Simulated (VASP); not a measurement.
# What r²SCAN and PBE0 cost for LuSn3

The system is a crystal of composition LuSn3. A run at the PBE0 level (4 atoms, 2×2×2 k mesh) finished in 62 min in VASP, with 1 MPI rank on an Intel Xeon Platinum 8559C (Emerald Rapids).

Cell: 4 atoms, space group Pm-3m, edges of 4.935 Å, angles of 90°, 30.05 Å³ per atom. Single point, run with VASP 6.6.1. Settings: plane waves to 520 eV with PAW (Lu, Sn_d); a 2×2×2 k mesh; no spin polarisation. PBE0 took 62 min with 1 MPI rank on an Intel Xeon Platinum 8559C (Emerald Rapids). Result: no gap, pressure −5.8 GPa.

The time of PBE0 includes a first step with PBE, which took 22 s.

Another cell: 4 atoms, space group Pm-3m, edges of 4.623 Å, angles of 90°, 24.71 Å³ per atom. Single point, run with VASP 6.6.1. Settings: plane waves to 660 eV with PAW (Lu, Sn_d); a 7×7×7 k mesh; no spin polarisation. r²SCAN took 4.3 min with 1 MPI rank on an Intel Xeon Platinum 8488C (Sapphire Rapids). Result: no gap, pressure 1.7 GPa.

The time of r²SCAN includes a first step with PBE, which took 67 s.

Each step of the PBE0 run was launched with `mpirun -np 1 vasp_std > vasp.out`.

Each time is the wall time of a single run on a shared host, where other jobs can slow it. The 2×2×2 mesh is coarse, and a denser one would cost more. Results belong to these settings; their convergence is not shown here.
